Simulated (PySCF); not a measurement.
# The cost of calculations on C13H13F3N2O2

C13H13F3N2O2 (SMILES Cc1cccc2c1N(C(=O)C(F)(F)F)CCC(=O)N2C) has 33 atoms, and is taken here as neutral and with spin multiplicity 1. An NMR calculation at the B3LYP/pcSseg-1 level (405 basis functions) took 11 min in PySCF, on 1 thread of an AMD EPYC 9R14 (Zen 4).

Neighbour distances include: C–F 1.33 to 1.35 Å, C–O 1.21 Å, C–N 1.34 to 1.45 Å, C–C 1.38 to 1.56 Å. NMR calculations, computed with PySCF 2.14.0 (with in-house routines). Settings: pcSseg-1 (405 functions); density fitting. Hardware for each run: 1 thread of an AMD EPYC 9R14 (Zen 4).
- PBE: 10 min; mean C shielding 73.9 ppm, mean H shielding 27.52 ppm, HOMO–LUMO gap 3.87 eV
- B3LYP: 11 min; mean C shielding 71.1 ppm, mean H shielding 27.73 ppm, HOMO–LUMO gap 5.49 eV
- PBE0 (also fields on a grid): 11 min; mean C shielding 77.2 ppm, mean H shielding 27.57 ppm, HOMO–LUMO gap 5.88 eV

No ratio to PBE is drawn for B3LYP or PBE0, because of different settings or possibly different loads on the hosts. A busy host probably lengthened the runs of PBE, B3LYP and PBE0.

Each time is the wall time of a single run on a shared host, where other jobs can slow it. The results hold for the settings shown, and need not be converged.
